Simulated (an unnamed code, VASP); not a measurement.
The cost of calculations on Ga9Al7N16

The system is a periodic cell of composition Ga9Al7N16. A run at the HSE06 level (96 atoms, 1×1×1 k mesh) needed 42 s in the unnamed code, on one NVIDIA H100 GPU and 4 threads of an AMD EPYC 7R13 (Zen 3).

Cell: 96 atoms, space group P1, edges of 9.450, 10.914 and 10.214 Å, angles of 90°, 10.97 Å³ per atom. Single point with forces, populations and analysis of states, run with the unnamed code. Settings: plane waves to 420 eV with PAW; a 1×1×1 k mesh; no spin polarisation. HSE06 took 42 s on one NVIDIA H100 GPU and 4 threads of an AMD EPYC 7R13 (Zen 3). Result: gap 4.17 eV, largest force 0.162 eV/Å.

The cell is the same as above. Single point with forces and stress, computed with VASP 6.6.1. Settings: plane waves to 700 eV with PAW (Al, Ga_d, N); a 1×1×1 shifted k mesh; no spin polarisation; symmetry off; PBEsol. Result: gap 3.76 eV, pressure −0.3 GPa, largest force 0.022 eV/Å.

The HSE06 run was launched with:
    dft run in.yaml --threads 4 --pin off --max-ram 42750MiB --runs-dir r --events-out ev --progress --plain --backend cuda --devices 0, --max-vram 37GiB

Times are wall-clock times, each measured once on a host shared with other jobs, which makes it rough. Other jobs may have used the GPU too. The unnamed code was a development build of December 2026, and later builds may differ in speed. Gaps are read on the k mesh, which can miss the band edges. Results belong to these settings; their convergence is not shown here.
